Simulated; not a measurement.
Timings for C5H10O3: PBE and ωB97

C5H10O3 (SMILES OCC1OCCCO1) has 18 atoms, and is taken here as neutral and with spin multiplicity 3, which need not be its ground state. A run at the ωB97/cc-pVTZ level (380 basis functions) needed 23 s, on one NVIDIA H100 GPU and 2 threads of an AMD EPYC 7R13 (Zen 3).

Neighbour distances: C–O 1.31 to 1.50 Å, C–C 1.48 to 1.53 Å, O–H 0.95 Å, C–H 1.05 to 1.15 Å. The geometry need not be a minimum. Single point, run with an electronic-structure code. Settings: cc-pVTZ (380 functions); unrestricted. ωB97 took 23 s on one NVIDIA H100 GPU and 2 threads of an AMD EPYC 7R13 (Zen 3). Result: energy −421.96939 hartree.

Another geometry was used too. Neighbour distances: C–O 1.36 to 1.48 Å, C–C 1.47 to 1.56 Å, O–H 0.87 Å, C–H 1.03 to 1.12 Å. The geometry need not be a minimum. Single point with forces, computed with an electronic-structure code. Settings: cc-pVTZ (380 functions); restricted open-shell. PBE took 24 s on one NVIDIA H100 GPU and 2 threads of an AMD EPYC 7R13 (Zen 3). Result: energy −421.58121 hartree, dipole 2.63 D.

The ωB97 run was launched with:
    dft run in.yaml --threads 2 --pin off --events-out ev --progress --plain --max-ram 22528MiB --backend cuda --devices 0, --max-vram 18GiB

Each time is the wall time of a single run on a host shared with other jobs, which makes it rough. Other jobs may have used the GPU too. The times of the program are those of a development build of December 2026. Unless noted, its times include a search for a lower state from other starts. The results hold for the settings shown, and need not be converged.
